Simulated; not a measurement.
# What PBE and CCSD(T) cost for CCl2Si

CCl2Si has 4 atoms, and is taken here as neutral and with spin multiplicity 1. A run at the CCSD(T)/def2-TZVPP level (157 basis functions) took 91 s, on 2 threads of an Arm Neoverse V2. Every run below took under five minutes.

Neighbour distances: Cl–Cl 2.31 Å, Si–Cl 2.06 Å, Si–C 1.75 Å. Single points, computed with an electronic-structure code. Settings: def2-TZVPP (157 functions). Hardware for each run: 2 threads of an Arm Neoverse V2.
- PBE-D4: 7.5 s; energy −1247.23881 hartree
- r²SCAN-D4: 11 s; energy −1247.67588 hartree
- B3LYP-D4: 3.6 s; energy −1247.83531 hartree
- PBE0-D4: 3.0 s; energy −1247.30079 hartree, HOMO–LUMO gap 1.85 eV
- ωB97M-V: 22 s; energy −1247.68033 hartree
- CCSD(T) (16 frozen orbitals): 91 s; energy −1246.28011 hartree, correlation energy −0.77204 hartree

At the same numerical settings on the same kind of machine, r²SCAN-D4 took about 1.4 times as long as PBE-D4, ωB97M-V about 2.9 times and CCSD(T) about 12 times. The T1 diagnostic reaches 0.080, so coupled cluster is less dependable here than usual.

The CCSD(T) run was launched with `dft run in.yaml --threads 2 --pin off --events-out ev --progress --plain --max-ram 4352MiB`.

Times are wall-clock times, each measured once on a host shared with other jobs, which makes it rough. The program was a development build of December 2026, and later builds may differ in speed. Unless noted, its times include a search for a lower state from other starts. Results belong to these settings; their convergence is not shown here.
